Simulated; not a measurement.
# BeAl15N15: results and run times by method

The system is a supercell of composition BeAl15N15 with a charge of +1 per cell. A run at the HSE06 level (31 atoms, 1×1×1 shifted k mesh) took 50 s, on one NVIDIA H100 GPU and 2 threads of an AMD EPYC 7R13 (Zen 3), building on an earlier run.

Cell: 31 atoms, edges of 6.260, 6.260 and 10.036 Å, angles of 90°, 90° and 120°, 10.99 Å³ per atom. Single points with forces, computed with an electronic-structure code. Settings: a 1×1×1 shifted k mesh; spin-polarised; total moment held. Each run used one NVIDIA H100 GPU and 2 threads of an AMD EPYC 7R13 (Zen 3).
- LDA (plane waves to 420 eV with PAW): 17 s; gap 0.74 eV, largest force 0.210 eV/Å, net moment 1.00 μB
- PBE (plane waves to 550 eV with PAW): 24 s; gap 1.23 eV, largest force 0.009 eV/Å, net moment 1.00 μB
- r²SCAN (plane waves to 500 eV with PAW): 28 s; gap 1.70 eV, largest force 0.175 eV/Å, net moment 1.00 μB
- HSE06 (plane waves to 420 eV with PAW; started from an earlier run; also populations, field gradients and analysis of states): 50 s; gap 2.18 eV, largest force 0.264 eV/Å, net moment 1.00 μB

No ratio to PBE is drawn for r²SCAN or HSE06, since the runs differ in settings. From LDA to HSE06 the gap goes from 0.74 to 2.18 eV.

Each time is the wall time of a single run on a shared host, where other jobs can slow it. Other jobs may have used the GPU too. The program was a development build of December 2026, and later builds may differ in speed. With spin, its times can include a search for a lower state. Gaps lie between the cell's highest filled and lowest empty level on the k mesh. The 1×1×1 mesh is coarse, and a denser one would cost more. Results belong to these settings; their convergence is not shown here.
